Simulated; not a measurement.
C3H5Mg: results and run times by method

C3H5Mg has 9 atoms, and is taken here as neutral and with spin multiplicity 2. A run at the r²SCAN-D4/def2-SVP level (85 basis functions) finished in 2.5 s, on 2 threads of an Arm Neoverse V2. Every run below took under ten seconds.

Neighbour distances: Mg–C 2.24 to 2.71 Å, C–C 1.35 to 1.43 Å, C–H 1.08 to 1.09 Å. Single points, computed with an electronic-structure code. Settings: unrestricted. Each one ran with 2 threads of an Arm Neoverse V2.

Method     Basis                    Energy (hartree)  Wall time  Notes
r²SCAN-D4  def2-SVP (85 functions)  −317.08177        2.5 s      no search from other starts
HF         STO-3G (29 functions)    −312.10422        0.24 s

No cost ratio is given, since the runs differ in settings. ⟨S²⟩ of the unrestricted determinant reaches 0.93, against 0.75 for a pure spin state.

The r²SCAN-D4/def2-SVP run was launched with:
    dft run input.yaml --threads 2 --pin off --max-ram 4350MiB --events-out events.jsonl --progress --plain --runs-dir runs

Each time is the wall time of a single run on a host shared with other jobs, which makes it rough. The times of the program are those of a development build of December 2026. Unless noted, its times include a search for a lower state from other starts. The results hold for the settings shown, and need not be converged.
